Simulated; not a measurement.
How long does HSE06 take for Ga49N47?

The system is a supercell of composition Ga49N47 with a charge of +1 per cell. A run at the HSE06 level (96 atoms, 1×1×1 shifted k mesh) took 3.3 min, on one NVIDIA H100 GPU and 4 threads of an AMD EPYC 7R13 (Zen 3), building on an earlier run. Every run below took under five minutes.

Cell: 96 atoms, edges of 11.150, 11.150 and 10.487 Å, angles of 90°, 90° and 120°, 11.76 Å³ per atom. Single points with forces, computed with an electronic-structure code. Settings: a 1×1×1 shifted k mesh; spin-polarised; total moment held. Hardware for each run: one NVIDIA H100 GPU and 4 threads of an AMD EPYC 7R13 (Zen 3).

Method  Basis                         Gap (eV)  Largest force (eV/Å)  Net moment (μB)  Wall time  Notes
PBE     PAW (an earlier set), 420 eV  0.40      0.028                 1.00             3.5 s      started from an earlier run
r²SCAN  PAW (an earlier set), 500 eV  0.71      0.233                 1.00             13 s
HSE06   PAW (an earlier set), 420 eV  1.11      0.301                 1.00             3.3 min    started from an earlier run; also populations, field gradients and analysis of states

No ratio to PBE is drawn for r²SCAN or HSE06, since the runs differ in settings. The gap is 0.71 eV wider with HSE06 than with PBE.

Times are wall-clock times, each measured once on a shared host, where other jobs can slow it. Other jobs may have used the GPU too. The times of the program are those of a development build of December 2026. With spin, its times can include a search for a lower state. Gaps lie between the cell's highest filled and lowest empty level on the k mesh. The results hold for the settings shown, and need not be converged.
